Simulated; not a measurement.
# Timings for C6H6BN: HF and r²SCAN

C6H6BN (SMILES Bc1cc[nH]c1C#C) has 14 atoms, and is taken here as neutral and with spin multiplicity 1. A run at the r²SCAN-D4/def2-SVP level (142 basis functions) took 1.6 s, on 2 threads of an Intel Xeon 6975P-C (Granite Rapids). Every run below took under ten seconds.

Neighbour distances include: C–N 1.36 Å, C–C 1.20 to 1.43 Å, B–C 1.52 Å, N–H 1.01 Å. Single points, run with an electronic-structure code. Each run used 2 threads of an Intel Xeon 6975P-C (Granite Rapids).

| Method | Basis | Energy (hartree) | HOMO–LUMO gap (eV) | Wall time | Notes |
| --- | --- | --- | --- | --- | --- |
| r²SCAN-D4 | def2-SVP (142 functions) | −311.34808 | 3.40 | 1.6 s | no search from other starts |
| HF | STO-3G (46 functions) | −305.91522 | – | 0.22 s |  |

No ratio is drawn from the two times, since the runs differ in settings.

The r²SCAN-D4/def2-SVP run was launched with `dft run input.yaml --threads 2 --pin off --max-ram 5220MiB --events-out events.jsonl --progress --plain --runs-dir runs`.

Each time is the wall time of a single run on a host shared with other jobs, which makes it rough. The program was a development build of December 2026, and later builds may differ in speed. Unless noted, its times include a search for a lower state from other starts. The results hold for the settings shown, and need not be converged.
